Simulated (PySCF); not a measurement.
# How long does PBE0 take for C5H13NSi?

C5H13NSi (SMILES CC=C[SiH2]N(C)C) has 20 atoms, and is taken here as neutral and with spin multiplicity 1. An NMR calculation at the PBE0/pcSseg-1 level (191 basis functions) finished in 40 s in PySCF, on 1 thread of an Arm Neoverse V1.

Neighbour distances include: Si–N 1.72 Å, Si–C 1.88 Å, C–N 1.44 Å, C–C 1.33 to 1.49 Å. NMR calculations, run with PySCF 2.14.0 (with in-house routines). Settings: density fitting. Each run used 1 thread of an Arm Neoverse V1.

| Method | Basis | Mean C shielding (ppm) | Mean H shielding (ppm) | HOMO–LUMO gap (eV) | Wall time | Notes |
| --- | --- | --- | --- | --- | --- | --- |
| LC-ωPBE | ANO-RCC-VDZP (167 functions) | 118.9 | 28.49 | 10.73 | 2.7 min | also field gradients |
| PBE0 | pcSseg-1 (191 functions) | 108.5 | 28.29 | 5.85 | 40 s |  |

No cost ratio is given, since the runs differ in settings.

Times are wall-clock times, each measured once on a host shared with other jobs, which makes it rough. The results hold for the settings shown, and need not be converged.
